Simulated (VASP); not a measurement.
# What LDA and r²SCAN cost for NaTeO3

The system is a crystal of composition NaTeO3. A relaxation of cell and atoms at the r²SCAN level (5 atoms, 6×6×6 k mesh) took 2.9 min in VASP, with 1 MPI rank on an Intel Xeon 6975P-C (Granite Rapids). Every run below took under five minutes.

Starting cell: 5 atoms, space group Pm-3m, edges of 4.070 Å, angles of 90°, 13.48 Å³ per atom. Relaxations of cell and atoms, run with VASP 6.6.1. Settings: plane waves to 600 eV with PAW (Na_pv, O, Te); no spin polarisation.
- LDA (4×4×4 mesh): 27 s with 1 MPI rank on an AMD EPYC 9R45 (Zen 5); relaxed volume 12.76 Å³/atom, no gap
- PBEsol (6×6×6 mesh): 3.2 min with 1 MPI rank on an AMD EPYC 7R13 (Zen 3); relaxed volume 13.11 Å³/atom, no gap
- r²SCAN (6×6×6 mesh): 2.9 min with 1 MPI rank on an Intel Xeon 6975P-C (Granite Rapids); relaxed volume 12.96 Å³/atom, no gap

No ratio to LDA is drawn for r²SCAN, since the runs differ in hardware and settings. The cell relaxes to 12.96 Å³ per atom with r²SCAN, against 13.11 with PBEsol. The time of r²SCAN includes a first step with PBE, which took 17 s.

Each step of the r²SCAN run was launched with `mpirun -np 1 vasp_std > vasp.out`.

Times are wall-clock times, each measured once on a host shared with other jobs, which makes it rough. The results hold for the settings shown, and need not be converged.
